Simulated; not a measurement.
How long does CCSD(T) take for CAgO?

CAgO has 3 atoms, and is taken here with a charge of +1 and with spin multiplicity 1. A run at the CCSD(T)/def2-TZVPPD level (133 basis functions) needed 8.5 s, on 2 threads of an Intel Xeon Platinum 8488C (Sapphire Rapids). Every run below took under ten seconds.

Neighbour distances: Ag–C 2.13 Å, C–O 1.11 Å. Single points, run with an electronic-structure code. Settings: core potential. Each one ran with 2 threads of an Intel Xeon Platinum 8488C (Sapphire Rapids).

Method     Basis                        Energy (hartree)  Correlation energy (hartree)  HOMO–LUMO gap (eV)  Wall time  Notes
BLYP-D4    def2-TZVPPD (133 functions)  −260.04763        –                             –                   1.1 s
PBE-D4     def2-TZVPPD (133 functions)  −259.97736        –                             –                   1.1 s
B97M-V     def2-TZVPPD (133 functions)  −260.05849        –                             –                   2.9 s
r²SCAN-D4  def2-TZVPPD (133 functions)  −260.07676        –                             –                   1.6 s
HSE06-D4   def2-TZVPPD (133 functions)  −259.95405        –                             –                   1.3 s
PBE0-D4    def2-TZVPPD (133 functions)  −259.96000        –                             7.21                1.2 s
ωB97M-V    def2-TZVPPD (133 functions)  −260.00741        –                             –                   4.5 s
B2PLYP     def2-TZVPPD (133 functions)  −259.93669        –                             –                   2.7 s      2 frozen orbitals
MP2        def2-QZVPPD (217 functions)  −259.79007        −1.10312                      –                   5.5 s      2 frozen orbitals
CCSD(T)    def2-TZVPPD (133 functions)  −259.68629        −1.00535                      –                   8.5 s      2 frozen orbitals

With matching settings and hardware, ωB97M-V/def2-TZVPPD took about 4.2 times as long as PBE-D4/def2-TZVPPD, B2PLYP/def2-TZVPPD about 2.5 times and CCSD(T)/def2-TZVPPD about 8.1 times. No ratio to PBE-D4/def2-TZVPPD is drawn for MP2/def2-QZVPPD, since the runs differ in settings.

The CCSD(T)/def2-TZVPPD run was launched with:
    dft run in.yaml --threads 2 --pin off --events-out ev --progress --plain --max-ram 5222MiB

Times are wall-clock times, each measured once on a host shared with other jobs, which makes it rough. The times of the program are those of a development build of December 2026. Unless noted, its times include a search for a lower state from other starts. The results hold for the settings shown, and need not be converged.
